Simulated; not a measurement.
# Nb2Pb2Bi3O11Cl: results and run times by method

The system is a crystal of composition Nb2Pb2Bi3O11Cl. A run at the r²SCAN level (19 atoms, 6×6×2 k mesh) needed 92 s, on 4 threads of an Arm Neoverse N1. Every run below took under five minutes.

Cell: 19 atoms, space group P4/mmm, edges of 3.944, 3.944 and 19.796 Å, angles of 90°, 16.21 Å³ per atom. Single points with forces, stress, Bader charges and fields on a grid, computed with an electronic-structure code. Settings: plane waves to 500 eV with PAW; a 6×6×2 k mesh; no spin polarisation. Each one ran with 4 threads of an Arm Neoverse N1.

| Method | Gap (eV) | Pressure (GPa) | Largest force (eV/Å) | Wall time |
| --- | --- | --- | --- | --- |
| PBEsol | 1.12 | −6.2 | 1.305 | 85 s |
| r²SCAN | 1.45 | −5.4 | 1.476 | 92 s |

No cost ratio is given, since the runs differ in settings. From PBEsol to r²SCAN the gap goes from 1.12 to 1.45 eV. The forces show that the atoms are well away from equilibrium.

The r²SCAN run was launched with `dft run input.yaml --threads 4 --pin off --max-ram 8192MiB --backend cpu --events-out ev --progress --plain --runs-dir out`.

Times are wall-clock times, each measured once on a shared host, where other jobs can slow it. The program was a development build of December 2026, and later builds may differ in speed. Gaps are read on the k mesh, which can miss the band edges. The results hold for the settings shown, and need not be converged.
